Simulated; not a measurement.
# What PBE and PBE0 cost for C6H14N2Sn

C6H14N2Sn has 23 atoms, and is taken here with a charge of +1 and with spin multiplicity 2. A run at the PBE0-D4/def2-TZVP level (382 basis functions) needed 51 s, on 4 threads of an Arm Neoverse V2. Every run below took under a minute.

Neighbour distances include: Sn–N 2.06 Å, Sn–C 2.14 Å, C–N 1.45 Å, C–C 1.34 Å. Single points, run with an electronic-structure code. Settings: def2-TZVP (382 functions); unrestricted; no search from other starts; core potential. Hardware for each run: 4 threads of an Arm Neoverse V2.

| Method | Energy (hartree) | Wall time | Notes |
| --- | --- | --- | --- |
| LDA | −557.18109 | 8.0 s | started from an earlier run |
| PBE-D4 | −560.21529 | 16 s | started from an earlier run |
| PBE0-D4 | −560.24745 | 51 s |  |

No ratio to PBE-D4 is drawn for PBE0-D4, since the runs differ in settings.

The PBE0-D4 run was launched with `dft run in.yaml --threads 4 --pin off --events-out ev --progress --plain --max-ram 6963MiB`.

Each time is the wall time of a single run on a shared host, where other jobs can slow it. The program was a development build of December 2026, and later builds may differ in speed. The results hold for the settings shown, and need not be converged.
